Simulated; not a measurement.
# What PBE and r²SCAN cost for YbP

The system is a crystal of composition YbP. A run at the r²SCAN level (4 atoms, 10×10×6 k mesh) needed 72 s, on 2 threads of an Arm Neoverse V1. Every run below took under five minutes.

Cell: 4 atoms, space group P6_3/mmc, edges of 4.190, 4.190 and 5.897 Å, angles of 90°, 90° and 120°, 22.42 Å³ per atom. Single points with forces and stress, computed with an electronic-structure code. Settings: a 10×10×6 k mesh. Each run used 2 threads of an Arm Neoverse V1.

| Method | Basis | Gap (eV) | Pressure (GPa) | Net moment (μB) | Wall time | Notes |
| --- | --- | --- | --- | --- | --- | --- |
| PBE | PAW, 420 eV | none | 0.0 | – | 6.4 s | no spin polarisation |
| r²SCAN | PAW, 500 eV | none | −0.5 | 0.30 | 72 s | spin-polarised; also populations and fields on a grid |

No ratio is drawn from the two times, since the runs differ in settings.

The r²SCAN run was launched with `dft run input.yaml --threads 2 --pin off --max-ram 2662MiB --backend cpu --events-out ev --progress --plain --runs-dir out`.

Each time is the wall time of a single run on a shared host, where other jobs can slow it. The times of the program are those of a development build of December 2026. With spin, its times can include a search for a lower state. The results hold for the settings shown, and need not be converged.
